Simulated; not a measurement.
CH4AlClIn: results and run times by method

CH4AlClIn has 8 atoms, and is taken here with a charge of +1 and with spin multiplicity 1. A run at the r²SCAN-D4/def2-SVP level (96 basis functions) took 1.7 s, on 1 thread of an Intel Xeon 6975P-C (Granite Rapids). Every run below took under ten seconds.

Neighbour distances include: In–Cl 2.85 Å, Al–Cl 2.30 Å, C–Cl 1.85 Å, Al–C 2.01 Å. Single points, run with an electronic-structure code. Each one ran with 1 thread of an Intel Xeon 6975P-C (Granite Rapids).

Method     Basis                    Energy (hartree)  HOMO–LUMO gap (eV)  Wall time  Notes
r²SCAN-D4  def2-SVP (96 functions)  −932.77277        4.04                1.7 s      no search from other starts; core potential
HF         STO-3G (54 functions)    −6416.06373       –                   0.52 s

No cost ratio is given, since the runs differ in settings.

The r²SCAN-D4/def2-SVP run was launched with:
    dft run input.yaml --threads 1 --pin off --max-ram 2610MiB --events-out events.jsonl --progress --plain --runs-dir runs

Times are wall-clock times, each measured once on a host shared with other jobs, which makes it rough. The times of the program are those of a development build of December 2026. Unless noted, its times include a search for a lower state from other starts. The results hold for the settings shown, and need not be converged.
